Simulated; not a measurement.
# Timings for C2H5FOS: PBE, CCSD(T) and more

C2H5FOS has 10 atoms, and is taken here as neutral and with spin multiplicity 1. A run at the CCSD(T)/def2-TZVPP level (236 basis functions) took 1.7 min, on 4 threads of a virtual AMD Turin. Every run below took under five minutes.

Neighbour distances include: C–S 1.65 Å, C–O 1.31 Å, C–C 1.49 Å, F–H 0.97 Å. No bond of normal length joins HF and C2H4OS, which come within 1.70 Å. The geometry need not be a minimum. Single points, computed with an electronic-structure code. Each run used 4 threads of a virtual AMD Turin.

| Method | Basis | Energy (hartree) | Correlation energy (hartree) | HOMO–LUMO gap (eV) | Wall time | Notes |
| --- | --- | --- | --- | --- | --- | --- |
| LDA | def2-TZVPP (236 functions) | −649.35211 | – | – | 1.2 s |  |
| PBE-D4 | def2-TZVPP (236 functions) | −652.18410 | – | – | 1.6 s |  |
| B97M-V | def2-TZVPP (236 functions) | −652.45983 | – | – | 4.6 s |  |
| r²SCAN-D4 | def2-TZVPP (236 functions) | −652.47258 | – | – | 2.3 s |  |
| HF | STO-3G (34 functions) | −642.70110 | – | – | 0.25 s |  |
| B3LYP-D4 | def2-TZVPP (236 functions) | −652.65468 | – | – | 2.0 s |  |
| PBE0-D4 | def2-TZVPP (236 functions) | −652.21772 | – | 5.73 | 2.4 s |  |
| ωB97M-V | def2-TZVPP (236 functions) | −652.50959 | – | – | 4.1 s |  |
| PBE-QIDH | def2-TZVPP (236 functions) | −652.09082 | – | – | 4.0 s | 9 frozen orbitals |
| MP2 | def2-QZVPP (448 functions) | −651.73008 | −1.10456 | – | 17 s | 9 frozen orbitals |
| RPA@PBE | def2-TZVPP (236 functions) | −652.15207 | −1.61304 | – | 3.9 s | 9 frozen orbitals |
| CCSD(T) | def2-TZVPP (236 functions) | −651.69787 | −1.09487 | – | 1.7 min | 9 frozen orbitals |

With matching settings and hardware, PBE-QIDH/def2-TZVPP took about 2.5 times as long as PBE-D4/def2-TZVPP, RPA@PBE/def2-TZVPP about 2.4 times and CCSD(T)/def2-TZVPP about 63 times. No ratio to PBE-D4/def2-TZVPP is drawn for MP2/def2-QZVPP, since the runs differ in settings.

The CCSD(T)/def2-TZVPP run was launched with `dft run in.yaml --threads 4 --pin off --events-out ev --progress --plain --max-ram 9574MiB`.

Times are wall-clock times, each measured once on a host shared with other jobs, which makes it rough. The program was a development build of December 2026, and later builds may differ in speed. Unless noted, its times include a search for a lower state from other starts. Results belong to these settings; their convergence is not shown here.
